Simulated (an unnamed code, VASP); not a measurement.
# What r²SCAN cost for FeGa2

The system is a crystal of composition FeGa2. A relaxation of cell and atoms at the r²SCAN level (3 atoms, 6×6×6 k mesh) took 5.1 min in the unnamed code, on 1 thread of an Arm Neoverse V1.

Starting cell: 3 atoms, space group P6/mmm, edges of 3.454, 3.454 and 3.668 Å, angles of 90°, 90° and 120°, 12.64 Å³ per atom. Relaxation of cell and atoms, run with the unnamed code. Further output: populations. Settings: plane waves to 500 eV with PAW; a 6×6×6 k mesh; spin-polarised. r²SCAN took 5.1 min on 1 thread of an Arm Neoverse V1. Result: relaxed volume 14.35 Å³/atom, no gap, net moment 2.28 μB.

Another cell: 3 atoms, space group P6/mmm, edges of 4.257, 4.257 and 2.565 Å, angles of 90°, 90° and 120°, 13.42 Å³ per atom. Single point with forces, stress and populations, run with VASP 6.6.1. Settings: plane waves to 600 eV with PAW (Fe, Ga_d); a 6×6×6 k mesh; spin-polarised; PBEsol. Result: no gap, pressure 0.0 GPa, net moment 1.56 μB.

The r²SCAN run was launched with `dft run input.yaml --threads 1 --pin off --max-ram 2560MiB --backend cpu --events-out ev --progress --plain --runs-dir out`.

Times are wall-clock times, each measured once on a host shared with other jobs, which makes it rough. The times of the unnamed code are those of a development build of December 2026. With spin, its times can include a search for a lower state. Some runs may not have reached the lowest state. Results belong to these settings; their convergence is not shown here.
